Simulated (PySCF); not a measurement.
How long does MP2 take for C2H6FPSi?

C2H6FPSi (SMILES C=C[SiH](F)P) has 11 atoms, and is taken here as neutral and with spin multiplicity 1. A run at the MP2/6-31G** level (108 basis functions) finished in 41 s in PySCF, on 1 thread of an Intel Xeon at 2.7 GHz.

Neighbour distances include: Si–P 2.24 Å, Si–F 1.62 Å, Si–C 1.88 Å, C–C 1.32 Å. Single points with forces, computed with PySCF 2.14.0. Hardware for each run: 1 thread of an Intel Xeon at 2.7 GHz.

Method  Basis                     Energy (hartree)  Correlation energy (hartree)  HOMO–LUMO gap (eV)  Dipole (D)  Wall time  Notes
BP86    def2-SVP (108 functions)  −810.26091        –                             4.63                2.33        51 s
PBE     cc-pVDZ (108 functions)   −810.01860        –                             4.64                2.27        67 s
r²SCAN  3-21G (65 functions)      −806.08351        –                             5.14                3.13        41 s
HF      def2-SVP (108 functions)  −808.04233        –                             13.02               2.80        12 s
B3LYP   6-31G* (95 functions)     −810.54358        –                             6.40                2.57        53 s       Cartesian functions
PBE0    def2-SVP (108 functions)  −809.76135        –                             6.71                2.53        55 s
MP2     6-31G** (108 functions)   −808.98981        −0.63692                      –                   –           41 s       13 frozen orbitals

On like hardware and at like settings, PBE0/def2-SVP took about 1.1 times as long as BP86/def2-SVP. No ratio to BP86/def2-SVP is drawn for r²SCAN/3-21G, B3LYP/6-31G* or MP2/6-31G**, since the runs differ in settings.

The MP2/6-31G** run was launched with:
    OMP_NUM_THREADS=1 python run.py

Times are wall-clock times, each measured once on a host shared with other jobs, which makes it rough. Results belong to these settings; their convergence is not shown here.
